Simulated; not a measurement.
# CH6FNOSi at 2 levels of theory: results, times and hardware

CH6FNOSi has 11 atoms, and is taken here with a charge of −1 and with spin multiplicity 2. A run at the ωB97X/aug-cc-pVTZ level (372 basis functions) needed 1.7 min, on 4 threads of an AMD EPYC 9R45 (Zen 5). Every run below took under five minutes.

Neighbour distances include: Si–F 1.61 Å, Si–N 1.69 Å, Si–C 1.88 Å, C–O 1.42 Å. Single points with forces, computed with an electronic-structure code. Settings: unrestricted. Hardware for each run: 4 threads of an AMD EPYC 9R45 (Zen 5).
- BHLYP (def2-SVPD, 158 functions): 8.0 s; energy −560.64993 hartree
- ωB97X (aug-cc-pVTZ, 372 functions): 1.7 min; energy −561.15337 hartree

No cost ratio is given, since the runs differ in settings.

The ωB97X/aug-cc-pVTZ run was launched with `dft run in.yaml --threads 4 --pin off --events-out ev --progress --plain --max-ram 10444MiB`.

Each time is the wall time of a single run on a host shared with other jobs, which makes it rough. The program was a development build of December 2026, and later builds may differ in speed. Unless noted, its times include a search for a lower state from other starts. The results hold for the settings shown, and need not be converged.
